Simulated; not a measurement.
# CH5GaSi2: results and run times by method

CH5GaSi2 has 9 atoms, and is taken here as neutral and with spin multiplicity 1. A run at the r²SCAN-D4/def2-SVP level (107 basis functions) needed 1.3 s, on 2 threads of an Intel Xeon Platinum 8488C (Sapphire Rapids). Every run below took under ten seconds.

Neighbour distances include: Ga–Si 2.55 Å, Si–C 1.93 Å, Ga–H 1.84 Å, Si–H 1.55 Å. Single points, run with an electronic-structure code. Each one ran with 2 threads of an Intel Xeon Platinum 8488C (Sapphire Rapids).
- r²SCAN-D4 (def2-SVP, 107 functions; no search from other starts): 1.3 s; energy −2544.33183 hartree, HOMO–LUMO gap 2.23 eV
- HF (STO-3G, 46 functions): 0.74 s; energy −2512.22751 hartree

No cost ratio is given, since the runs differ in settings.

The r²SCAN-D4/def2-SVP run was launched with `dft run input.yaml --threads 2 --pin off --max-ram 4350MiB --events-out events.jsonl --progress --plain --runs-dir runs`.

Times are wall-clock times, each measured once on a shared host, where other jobs can slow it. The program was a development build of December 2026, and later builds may differ in speed. Unless noted, its times include a search for a lower state from other starts. Results belong to these settings; their convergence is not shown here.
